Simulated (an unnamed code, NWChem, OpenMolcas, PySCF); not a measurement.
# What PBE and CCSD(T) cost for C2H7Ga

C2H7Ga (SMILES [CH3][GaH][CH3]) has 10 atoms, and is taken here as neutral and with spin multiplicity 1. A run at the CCSD(T)/def2-SVP level (95 basis functions) finished in 28 s in the unnamed code, on 1 thread of an Arm Neoverse V1.

Neighbour distances: Ga–C 1.97 Å, Ga–H 1.58 Å, C–H 1.09 to 1.10 Å. Single points, run with the unnamed code. Settings: def2-SVP (95 functions). Hardware for each run: 1 thread of an Arm Neoverse V1.

| Method | Energy (hartree) | Correlation energy (hartree) | HOMO–LUMO gap (eV) | Wall time | Notes |
| --- | --- | --- | --- | --- | --- |
| PBE | −2004.54265 | – | 4.67 | 7.2 s |  |
| revPBE | −2004.79478 | – | 4.73 | 7.2 s |  |
| r²SCAN | −2004.89935 | – | 5.24 | 14 s |  |
| HF | −2002.74474 | – | 12.47 | 3.3 s |  |
| B3LYP | −2005.01711 | – | 6.19 | 9.0 s |  |
| HSE06 | −2004.60112 | – | 5.96 | 9.6 s |  |
| PBE0 | −2004.60726 | – | 6.73 | 9.0 s |  |
| B2PLYP | −2004.48629 | – | – | 14 s | 11 frozen orbitals |
| MP2 | −2003.25916 | −0.51442 | – | 3.9 s | 11 frozen orbitals |
| RPA@PBE | −2003.54493 | −0.83587 | – | 16 s | 11 frozen orbitals |
| CCSD(T) | −2003.30629 | −0.56155 | – | 28 s | 11 frozen orbitals |

At the same numerical settings on the same kind of machine, r²SCAN took about 2.0 times as long as PBE, and MP2 about 0.54 times. A ratio under one can come from fewer iterations or a quieter host. No ratio to PBE is drawn for the other higher levels, because of different settings or possibly different loads on the hosts. MP2 gives 92 % of the correlation energy of CCSD(T).

The geometry is the same as above. Single points, run with OpenMolcas 26.06. Settings: def2-SVP (95 functions). Each run used 1 thread of an AMD EPYC 7R43 (Zen 3).

| Method | Energy (hartree) | Correlation energy (hartree) | HOMO–LUMO gap (eV) | Dipole (D) | Notes |
| --- | --- | --- | --- | --- | --- |
| PBE | −2004.54265 | – | 4.67 | 0.74 | also forces |
| r²SCAN | −2004.89928 | – | 5.24 | 0.72 | also forces |
| HF | −2002.74474 | – | 12.47 | 0.58 | also forces |
| PBE0 | −2004.60725 | – | 6.73 | 0.68 | also forces |
| B2PLYP | −2004.48628 | – | – | – | 11 frozen orbitals |
| MP2 | −2003.25916 | −0.51442 | – | – | 11 frozen orbitals |
| CCSD(T) | −2003.30629 | −0.56155 | – | – | 11 frozen orbitals |

MP2 gives 92 % of the correlation energy of CCSD(T).

The geometry is the same as above. Single points, computed with NWChem 7.3.0. Settings: def2-SVP (95 functions). Each one ran with 1 thread of an Intel Xeon 6975P-C (Granite Rapids).

| Method | Energy (hartree) | Correlation energy (hartree) | HOMO–LUMO gap (eV) | Dipole (D) | Notes |
| --- | --- | --- | --- | --- | --- |
| PBE | −2004.54265 | – | 4.67 | 0.74 | also forces |
| HF | −2002.74474 | – | – | 0.58 | also forces |
| PBE0 | −2004.60726 | – | – | – | also forces |
| MP2 | −2003.25916 | −0.51442 | – | – | 11 frozen orbitals; also forces |
| CCSD(T) | −2003.30629 | −0.56155 | – | – | 11 frozen orbitals |

MP2 gives 92 % of the correlation energy of CCSD(T).

The geometry is the same as above. Single points, run with PySCF 2.14.0. Each run used 1 thread of an Intel Xeon at 2.5 GHz (Skylake/Cascade Lake).

| Method | Basis | Energy (hartree) | Correlation energy (hartree) | HOMO–LUMO gap (eV) | Dipole (D) | Notes |
| --- | --- | --- | --- | --- | --- | --- |
| HF | def2-SVP (95 functions) | −2002.74474 | – | 12.47 | 0.58 | also forces |
| PBE0 | def2-SVP (95 functions) | −2004.60726 | – | 6.73 | 0.68 | also forces |
| B2PLYP | def2-SVP (95 functions) | −2004.48629 | – | – | – | 11 frozen orbitals |
| MP2 | def2-SVP (95 functions) | −2003.25916 | −0.51442 | – | – | 11 frozen orbitals; also forces |
| CCSD | pcseg-1 (90 functions) | −2003.19058 | −0.42116 | – | – | 11 frozen orbitals |

The CCSD(T)/def2-SVP (unnamed code) run was launched with `dft run job.yaml --threads 1 --pin off --max-ram 3480MiB --events-out events.jsonl --progress --plain --runs-dir runs`.

Each time is the wall time of a single run on a host shared with other jobs, which makes it rough. The times of the unnamed code are those of a development build of December 2026. Unless noted, its times include a search for a lower state from other starts. The results hold for the settings shown, and need not be converged.
